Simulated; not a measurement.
# What HF and r²SCAN cost for C4H4FNO

C4H4FNO (SMILES On1ccc(F)c1) has 11 atoms, and is taken here as neutral and with spin multiplicity 1. A run at the r²SCAN-D4/def2-SVP level (118 basis functions) took 3.6 s, on 2 threads of an Intel Xeon at 2.5 GHz (Skylake/Cascade Lake). Every run below took under ten seconds.

Neighbour distances include: C–F 1.34 Å, N–O 1.38 Å, C–N 1.35 to 1.36 Å, C–C 1.37 to 1.40 Å. Single points, run with an electronic-structure code. Each run used 2 threads of an Intel Xeon at 2.5 GHz (Skylake/Cascade Lake).

| Method | Basis | Energy (hartree) | HOMO–LUMO gap (eV) | Wall time | Notes |
| --- | --- | --- | --- | --- | --- |
| r²SCAN-D4 | def2-SVP (118 functions) | −384.07490 | 5.43 | 3.6 s | no search from other starts |
| HF | STO-3G (39 functions) | −377.47674 | – | 0.57 s |  |

No ratio is drawn from the two times, since the runs differ in settings.

The r²SCAN-D4/def2-SVP run was launched with `dft run input.yaml --threads 2 --pin off --max-ram 5220MiB --events-out events.jsonl --progress --plain --runs-dir runs`.

Each time is the wall time of a single run on a host shared with other jobs, which makes it rough. The times of the program are those of a development build of December 2026. Unless noted, its times include a search for a lower state from other starts. Results belong to these settings; their convergence is not shown here.
